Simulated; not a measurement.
# CZr at 14 levels of theory: results, times and hardware

CZr has 2 atoms, and is taken here with a charge of +1 and with spin multiplicity 6, which need not be its ground state. A run at the CCSDT(Q)/def2-TZVPP level (87 basis functions) needed 27 s, on one NVIDIA H100 GPU and 2 threads of an AMD EPYC 7R13 (Zen 3).

Neighbour distances: Zr–C 2.09 Å. The geometry need not be a minimum. Single points, computed with an electronic-structure code. Settings: core potential.

| Method | Basis | Energy (hartree) | Correlation energy (hartree) | Wall time | Hardware | Notes |
| --- | --- | --- | --- | --- | --- | --- |
| BLYP | def2-QZVPP (138 functions) | −84.59957 | – | 18 s | 1 × NVIDIA H100 + 2 threads, AMD EPYC 7R13 (Zen 3) | unrestricted |
| PBE | def2-QZVPP (138 functions) | −84.59586 | – | 11 s | 1 × NVIDIA H100 + 2 threads, AMD EPYC 7R13 (Zen 3) | unrestricted |
| B97M-V | def2-QZVPP (138 functions) | −84.65964 | – | 19 s | 1 × NVIDIA H100 + 2 threads, AMD EPYC 7R13 (Zen 3) | unrestricted |
| r²SCAN | def2-QZVPP (138 functions) | −84.64717 | – | 17 s | 1 × NVIDIA H100 + 2 threads, AMD EPYC 7R13 (Zen 3) | unrestricted |
| HF | def2-QZVPP (138 functions) | −84.01834 | – | 4.8 s | 1 thread, AMD EPYC 7R13 (Zen 3) | unrestricted |
| B3LYP | def2-QZVPP (138 functions) | −84.65090 | – | 5.5 s | 1 × NVIDIA H100 + 2 threads, AMD EPYC 7R13 (Zen 3) | unrestricted |
| PBE0 | def2-QZVPP (138 functions) | −84.58084 | – | 6.5 s | 1 × NVIDIA H100 + 2 threads, AMD EPYC 7R13 (Zen 3) | unrestricted |
| ωB97M-V | def2-QZVPP (138 functions) | −84.53931 | – | 22 s | 1 × NVIDIA H100 + 2 threads, AMD EPYC 7R13 (Zen 3) | unrestricted |
| B2PLYP | def2-QZVPP (138 functions) | −84.44925 | – | 8.0 s | 1 × NVIDIA H100 + 2 threads, AMD EPYC 7R13 (Zen 3) | 5 frozen orbitals; unrestricted |
| RPA@PBE | def2-TZVPP (87 functions) | −84.26652 | −0.27937 | 17 s | 1 thread, AMD EPYC 7R13 (Zen 3) | 5 frozen orbitals; unrestricted |
| MRCISD+Q(7,7) | def2-SVP (45 functions) | −84.06385 | – | 5.5 s | 1 thread, AMD EPYC 7R13 (Zen 3) | frozen core; restricted open-shell |
| CCSD(T) | def2-QZVPP (138 functions) | −84.16405 | −0.14571 | 21 s | 1 × NVIDIA H100 + 2 threads, AMD EPYC 7R13 (Zen 3) | 5 frozen orbitals; unrestricted |
| CCSDT(Q) | def2-TZVPP (87 functions) | −84.15578 | −0.14075 | 27 s | 1 × NVIDIA H100 + 2 threads, AMD EPYC 7R13 (Zen 3) | 5 frozen orbitals; unrestricted |
| CCSDTQ | def2-SVP (45 functions) | −84.06677 | −0.11573 | 33 s | 1 × NVIDIA H100 + 2 threads, AMD EPYC 7R13 (Zen 3) | 5 frozen orbitals; restricted open-shell |

No ratio to PBE/def2-QZVPP is drawn for the higher levels, because of different hardware or settings or searches for a lower state.

The CCSDT(Q)/def2-TZVPP run was launched with `dft run in.yaml --threads 2 --pin off --events-out ev --progress --plain --max-ram 24576MiB --backend cuda --devices 0, --max-vram 18GiB`.

Each time is the wall time of a single run on a shared host, where other jobs can slow it. Other jobs may have used the GPU too. The times of the program are those of a development build of December 2026. Unless noted, its times include a search for a lower state from other starts. The results hold for the settings shown, and need not be converged.
